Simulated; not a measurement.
# How long does r²SCAN take for C6H4BCl?

C6H4BCl (SMILES C#CC1=CC=C(Cl)B1) has 12 atoms, and is taken here as neutral and with spin multiplicity 1. A run at the r²SCAN-D4/def2-SVP level (136 basis functions) took 1.7 s, on 2 threads of an Intel Xeon 6975P-C (Granite Rapids).

Neighbour distances include: C–Cl 1.72 Å, C–C 1.20 to 1.47 Å, B–C 1.58 Å, C–H 1.05 to 1.08 Å. Single points, run with an electronic-structure code. Hardware for each run: 2 threads of an Intel Xeon 6975P-C (Granite Rapids).
- r²SCAN-D4 (def2-SVP, 136 functions; no search from other starts): 1.7 s; energy −715.44456 hartree, HOMO–LUMO gap 1.20 eV
- HF (STO-3G, 48 functions): 0.22 s; energy −705.55193 hartree

No ratio is drawn from the two times, since the runs differ in settings.

The r²SCAN-D4/def2-SVP run was launched with `dft run input.yaml --threads 2 --pin off --max-ram 5220MiB --events-out events.jsonl --progress --plain --runs-dir runs`.

Each time is the wall time of a single run on a shared host, where other jobs can slow it. The program was a development build of December 2026, and later builds may differ in speed. Unless noted, its times include a search for a lower state from other starts. Results belong to these settings; their convergence is not shown here.
